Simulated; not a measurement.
# C2H3OSi at 6 levels of theory: results, times and hardware

C2H3OSi (SMILES O[CH+]C#[SiH]) has 7 atoms, and is taken here with a charge of +1 and with spin multiplicity 1. A run at the CCSD(T)/def2-TZVPP level (177 basis functions) finished in 38 s, on 2 threads of an Arm Neoverse V1. Every run below took under a minute.

Neighbour distances include: Si–C 1.67 Å, C–O 1.30 Å, C–C 1.35 Å, Si–H 1.48 Å. Single points, run with an electronic-structure code. Settings: def2-TZVPP (177 functions). Hardware for each run: 2 threads of an Arm Neoverse V1.
- PBE-D4: 1.8 s; energy −442.07831 hartree
- r²SCAN-D4: 3.7 s; energy −442.28416 hartree
- B3LYP-D4: 2.6 s; energy −442.42340 hartree
- PBE0-D4: 2.5 s; energy −442.09506 hartree, HOMO–LUMO gap 4.32 eV
- ωB97M-V: 8.0 s; energy −442.31517 hartree
- CCSD(T) (8 frozen orbitals): 38 s; energy −441.64463 hartree, correlation energy −0.69477 hartree

At the same numerical settings on the same kind of machine, r²SCAN-D4 took about 2.1 times as long as PBE-D4, ωB97M-V about 4.6 times and CCSD(T) about 21 times.

The CCSD(T) run was launched with `dft run in.yaml --threads 2 --pin off --events-out ev --progress --plain --max-ram 4352MiB`.

Times are wall-clock times, each measured once on a shared host, where other jobs can slow it. The program was a development build of December 2026, and later builds may differ in speed. Unless noted, its times include a search for a lower state from other starts. The results hold for the settings shown, and need not be converged.
